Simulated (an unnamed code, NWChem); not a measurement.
How long does B3LYP take for CH6BFO2?

CH6BFO2 has 11 atoms, and is taken here as neutral and with spin multiplicity 1. A geometry optimisation at the B3LYP-D4/def2-SVP level (100 basis functions) needed 46 s in the unnamed code, on 2 threads of an Arm Neoverse V1.

Neighbour distances at the start: B–F 1.34 Å, B–O 1.35 to 1.36 Å, O–H 0.96 Å, C–H 1.10 Å. No bond of normal length joins BH2O2F and CH4, which come within 2.13 Å. Geometry optimisation, computed with the unnamed code. Settings: def2-SVP (100 functions). B3LYP-D4 took 46 s on 2 threads of an Arm Neoverse V1. Result: energy −316.80666 hartree, dipole 1.37 D.

Another geometry was used too. Neighbour distances: B–F 1.33 Å, B–O 1.35 to 1.36 Å, O–H 0.96 Å, C–H 1.09 Å. No bond of normal length joins BH2O2F and CH4, which come within 2.18 Å. Single point, computed with NWChem 7.3.0. Settings: 6-31G*, PBE-D2. Result: energy −316.63959 hartree.

The B3LYP-D4/def2-SVP run was launched with:
    dft run input.yaml --threads 2 --pin off --max-ram 3072MiB --backend cpu --events-out ev --progress --plain --runs-dir out

Each time is the wall time of a single run on a shared host, where other jobs can slow it. The unnamed code was a development build of December 2026, and later builds may differ in speed. Unless noted, its times include a search for a lower state from other starts. The results hold for the settings shown, and need not be converged.
